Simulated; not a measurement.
# What PBEsol and HSE06 cost for B24HO36

The system is a supercell of composition B24HO36 with a charge of −1 per cell. A run at the HSE06 level (61 atoms, 1×1×1 shifted k mesh) finished in 31 s, on 8 threads of an Intel Xeon Platinum 8375C (Ice Lake), building on an earlier run. Every run below took under a minute.

Cell: 61 atoms, edges of 11.257, 11.257 and 9.429 Å, angles of 131.3°, 131.3° and 84°, 8.98 Å³ per atom. Single points with forces, computed with an electronic-structure code. Settings: no spin polarisation.
- PBEsol (plane waves to 420 eV with PAW (an earlier set); 2×2×2 shifted mesh; started from an earlier run; also populations and analysis of states): 10 s on 8 threads of an Intel Xeon Platinum 8375C (Ice Lake); gap 4.51 eV, largest force 0.056 eV/Å
- r²SCAN (plane waves to 500 eV with PAW (an earlier set); 1×1×1 shifted mesh): 6.4 s on 8 threads of an Intel Xeon Platinum 8375C (Ice Lake); gap 5.59 eV, largest force 0.414 eV/Å
- HSE06 (plane waves to 420 eV with PAW (an earlier set); 1×1×1 shifted mesh; started from an earlier run; also populations and analysis of states): 31 s on 8 threads of an Intel Xeon Platinum 8375C (Ice Lake); gap 6.57 eV, largest force 0.436 eV/Å
- HSE06 (plane waves to 420 eV with PAW (an earlier set); 1×1×1 shifted mesh; started from an earlier run; also populations and analysis of states): 10 s on one NVIDIA H100 GPU and 2 threads of an AMD EPYC 7R13 (Zen 3); gap 6.57 eV, largest force 0.435 eV/Å

No ratio to PBEsol is drawn for r²SCAN, HSE06 (CPU) or HSE06 (GPU), since the runs differ in hardware or settings.

The HSE06 (CPU) run was launched with `dft run input.yaml --threads 8 --pin off --max-ram 19783MiB --backend cpu --events-out ev --progress --plain --runs-dir out`.

Each time is the wall time of a single run on a host shared with other jobs, which makes it rough. Other jobs may have used the GPU too. The times of the program are those of a development build of December 2026. Gaps lie between the cell's highest filled and lowest empty level on the k mesh. The 1×1×1 and 2×2×2 meshes are coarse, and a denser one would cost more. The results hold for the settings shown, and need not be converged.
